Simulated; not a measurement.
# CH4Al2Si at 6 levels of theory: results, times and hardware

CH4Al2Si has 8 atoms, and is taken here as neutral and with spin multiplicity 1. A run at the CCSD(T)/def2-TZVPP level (213 basis functions) finished in 45 s, on 2 threads of an AMD EPYC 7R13 (Zen 3). Every run below took under a minute.

Neighbour distances include: Al–Si 2.53 Å, Al–Al 2.47 Å, Si–C 1.76 Å, Al–C 1.85 Å. Single points, computed with an electronic-structure code. Settings: def2-TZVPP (213 functions). Each run used 2 threads of an AMD EPYC 7R13 (Zen 3).

| Method | Energy (hartree) | Correlation energy (hartree) | HOMO–LUMO gap (eV) | Wall time | Notes |
| --- | --- | --- | --- | --- | --- |
| PBE-D4 | −814.32502 | – | – | 2.3 s |  |
| r²SCAN-D4 | −814.68451 | – | – | 4.2 s |  |
| B3LYP-D4 | −814.86895 | – | – | 3.2 s |  |
| PBE0-D4 | −814.39425 | – | 3.47 | 3.4 s |  |
| ωB97M-V | −814.71127 | – | – | 11 s |  |
| CCSD(T) | −813.37525 | −0.50128 | – | 45 s | 16 frozen orbitals |

On like hardware and at like settings, r²SCAN-D4 took about 1.8 times as long as PBE-D4, ωB97M-V about 4.8 times and CCSD(T) about 19 times.

The CCSD(T) run was launched with `dft run in.yaml --threads 2 --pin off --events-out ev --progress --plain --max-ram 4352MiB`.

Each time is the wall time of a single run on a host shared with other jobs, which makes it rough. The program was a development build of December 2026, and later builds may differ in speed. Unless noted, its times include a search for a lower state from other starts. Results belong to these settings; their convergence is not shown here.
